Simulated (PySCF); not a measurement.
# C4HF3NO3: results and run times by method

C4HF3NO3 (SMILES N#CC(F)(OC(F)F)C(=O)[O-]) has 12 atoms, and is taken here with a charge of −1 and with spin multiplicity 1. A TDDFT calculation at the PBE0/def2-SVPD level (246 basis functions) needed 49 s in PySCF, on 1 thread of an Arm Neoverse V2. Every run below took under five minutes.

Neighbour distances include: C–F 1.35 to 1.39 Å, C–O 1.21 to 1.41 Å, C–N 1.15 Å, C–C 1.43 to 1.73 Å. TDDFT calculations with polarisability, computed with PySCF 2.14.0 (with in-house routines). Settings: density fitting. Each run used 1 thread of an Arm Neoverse V2.

| Method | Basis | Lowest singlet excitation (eV) | HOMO–LUMO gap (eV) | Wall time | Notes |
| --- | --- | --- | --- | --- | --- |
| BP86 | ANO-RCC-VDZP (159 functions) | 4.06 | 3.93 | 95 s | 6 singlets and 5 triplets; Tamm–Dancoff |
| PBE0 | def2-SVPD (246 functions) | 4.95 | 6.35 | 49 s | 6 singlets and 2 triplets |

No ratio is drawn from the two times, since the runs differ in settings.

Times are wall-clock times, each measured once on a shared host, where other jobs can slow it. Results belong to these settings; their convergence is not shown here.
